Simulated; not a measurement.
# CH4N2 at 11 levels of theory: results, times and hardware

CH4N2 (SMILES C#N.N) has 7 atoms, and is taken here as neutral and with spin multiplicity 1. A run at the CCSD(T)/def2-TZVPPD level (179 basis functions) needed 32 s, on 2 threads of an Arm Neoverse V1. Every run below took under a minute.

Neighbour distances: C–N 1.15 Å, N–H 1.01 Å, C–H 1.09 Å. No bond of normal length joins NH3 and CHN, which come within 2.04 Å. Single points, run with an electronic-structure code. Each run used 2 threads of an Arm Neoverse V1.

| Method | Basis | Energy (hartree) | Correlation energy (hartree) | HOMO–LUMO gap (eV) | Wall time | Notes |
| --- | --- | --- | --- | --- | --- | --- |
| PBE-D4 | def2-TZVPPD (179 functions) | −149.87310 | – | – | 1.4 s |  |
| revPBE-D4 | def2-TZVPPD (179 functions) | −150.02439 | – | – | 1.4 s |  |
| B97M-V | def2-TZVPPD (179 functions) | −150.03498 | – | – | 5.5 s |  |
| r²SCAN-D4 | def2-TZVPPD (179 functions) | −149.96562 | – | – | 2.5 s |  |
| HF | STO-3G (19 functions) | −147.14121 | – | – | 0.10 s |  |
| B3LYP-D4 | def2-TZVPPD (179 functions) | −150.06800 | – | – | 2.0 s |  |
| HSE06-D4 | def2-TZVPPD (179 functions) | −149.86772 | – | – | 2.0 s |  |
| PBE0-D4 | def2-TZVPPD (179 functions) | −149.87591 | – | 8.58 | 1.8 s |  |
| B2PLYP | def2-TZVPPD (179 functions) | −149.94228 | – | – | 3.2 s | 3 frozen orbitals |
| MP2 | def2-QZVPPD (321 functions) | −149.76831 | −0.61965 | – | 11 s | 3 frozen orbitals |
| CCSD(T) | def2-TZVPPD (179 functions) | −149.76764 | −0.62517 | – | 32 s | 3 frozen orbitals |

On like hardware and at like settings, PBE0-D4/def2-TZVPPD took about 1.3 times as long as PBE-D4/def2-TZVPPD, B2PLYP/def2-TZVPPD about 2.3 times and CCSD(T)/def2-TZVPPD about 23 times. No ratio to PBE-D4/def2-TZVPPD is drawn for MP2/def2-QZVPPD, since the runs differ in settings.

The CCSD(T)/def2-TZVPPD run was launched with `dft run in.yaml --threads 2 --pin off --events-out ev --progress --plain --max-ram 5222MiB`.

Each time is the wall time of a single run on a host shared with other jobs, which makes it rough. The times of the program are those of a development build of December 2026. Unless noted, its times include a search for a lower state from other starts. The results hold for the settings shown, and need not be converged.
